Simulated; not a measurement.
# C4H13BO at 2 levels of theory: results, times and hardware

C4H13BO has 19 atoms, and is taken here as neutral and with spin multiplicity 1. A run at the r²SCAN-D4/def2-SVP level (149 basis functions) finished in 3.6 s, on 2 threads of an Arm Neoverse V1. Every run below took under ten seconds.

Neighbour distances include: C–O 1.41 Å, C–C 1.53 to 1.54 Å, B–C 1.57 Å, O–H 0.96 Å. No bond of normal length joins C4H11BO, H and H, which come within 0.79 Å. Single points, computed with an electronic-structure code. Each one ran with 2 threads of an Arm Neoverse V1.

| Method | Basis | Energy (hartree) | HOMO–LUMO gap (eV) | Wall time | Notes |
| --- | --- | --- | --- | --- | --- |
| r²SCAN-D4 | def2-SVP (149 functions) | −259.89922 | 4.32 | 3.6 s | no search from other starts |
| HF | STO-3G (43 functions) | −255.33538 | – | 0.30 s |  |

No cost ratio is given, since the runs differ in settings.

The r²SCAN-D4/def2-SVP run was launched with `dft run input.yaml --threads 2 --pin off --max-ram 6090MiB --events-out events.jsonl --progress --plain --runs-dir runs`.

Each time is the wall time of a single run on a host shared with other jobs, which makes it rough. The times of the program are those of a development build of December 2026. Unless noted, its times include a search for a lower state from other starts. The results hold for the settings shown, and need not be converged.
